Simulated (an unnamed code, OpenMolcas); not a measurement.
# What B3LYP cost for C5H8

C5H8 has 13 atoms, and is taken here with a charge of +1 and with spin multiplicity 2. A run at the B3LYP/6-31G* level (91 basis functions) needed 15 s in the unnamed code, on 1 thread of an Arm Neoverse V2.

Neighbour distances: C–C 1.33 to 1.50 Å, C–H 1.08 to 1.10 Å. Single points, computed with the unnamed code. Settings: unrestricted. Hardware for each run: 1 thread of an Arm Neoverse V2.

| Method | Basis | Energy (hartree) | Wall time |
| --- | --- | --- | --- |
| HF | 3-21G (61 functions) | −192.55940 | 5.4 s |
| B3LYP | 6-31G* (91 functions) | −194.96538 | 15 s |

No cost ratio is given, since the runs differ in settings.

Another geometry was used too. Neighbour distances: C–C 1.32 to 1.50 Å, C–H 1.08 to 1.09 Å. Single point, computed with OpenMolcas 26.06. Settings: aug-pcseg-1 (187 functions); unrestricted; RICD fitting; HCTH407. Result: energy −194.92351 hartree.

The B3LYP/6-31G* run was launched with `dft run in.yaml --threads 1 --pin off --max-ram 3480MiB --events-out events.jsonl --progress --plain --runs-dir runs`.

Each time is the wall time of a single run on a shared host, where other jobs can slow it. The unnamed code was a development build of December 2026, and later builds may differ in speed. Unless noted, its times include a search for a lower state from other starts. The results hold for the settings shown, and need not be converged.
